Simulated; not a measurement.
How long does r²SCAN take for C2H11B2N?

C2H11B2N (SMILES [BH3-][NH2+]BCC) has 16 atoms, and is taken here as neutral and with spin multiplicity 1. A run at the r²SCAN-D4/def2-SVP level (125 basis functions) took 2.5 s, on 2 threads of an Arm Neoverse V1.

Neighbour distances include: C–C 1.53 Å, B–N 1.43 to 1.75 Å, B–C 1.58 Å, N–H 1.01 Å. Single points, run with an electronic-structure code. Each one ran with 2 threads of an Arm Neoverse V1.

Method     Basis                     Energy (hartree)  Wall time  Notes
r²SCAN-D4  def2-SVP (125 functions)  −187.03973        2.5 s      no search from other starts
HF         STO-3G (36 functions)     −183.74311        0.20 s

No ratio is drawn from the two times, since the runs differ in settings.

The r²SCAN-D4/def2-SVP run was launched with:
    dft run input.yaml --threads 2 --pin off --max-ram 4350MiB --events-out events.jsonl --progress --plain --runs-dir runs

Times are wall-clock times, each measured once on a host shared with other jobs, which makes it rough. The program was a development build of December 2026, and later builds may differ in speed. Unless noted, its times include a search for a lower state from other starts. The results hold for the settings shown, and need not be converged.
